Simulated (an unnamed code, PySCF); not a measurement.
# C4H9 at 2 levels of theory: results, times and hardware

C4H9 has 13 atoms, and is taken here with a charge of +1 and with spin multiplicity 3, which need not be its ground state. A run at the ωB97X-D3(BJ)/ma-def2-TZVP level (194 basis functions) finished in 34 s in PySCF, on 1 thread of an Arm Neoverse V2.

Neighbour distances: C–C 1.49 Å, C–H 1.10 to 1.11 Å. Single point, computed with PySCF 2.14.0 (with in-house routines). Settings: ma-def2-TZVP (194 functions); unrestricted; density fitting. ωB97X-D3(BJ) took 34 s on 1 thread of an Arm Neoverse V2. Result: energy −157.50606 hartree.

Another geometry was used too. Neighbour distances: C–C 1.45 Å, C–H 1.09 to 1.10 Å. Single point, computed with the unnamed code. Settings: def2-SVP (101 functions); unrestricted; no search from other starts; r²SCAN-D4. Result: energy −157.14720 hartree.

The r²SCAN-D4/def2-SVP run was launched with `dft run input.yaml --threads 1 --pin off --max-ram 2610MiB --events-out events.jsonl --progress --plain --runs-dir runs`.

Times are wall-clock times, each measured once on a host shared with other jobs, which makes it rough. Results belong to these settings; their convergence is not shown here.
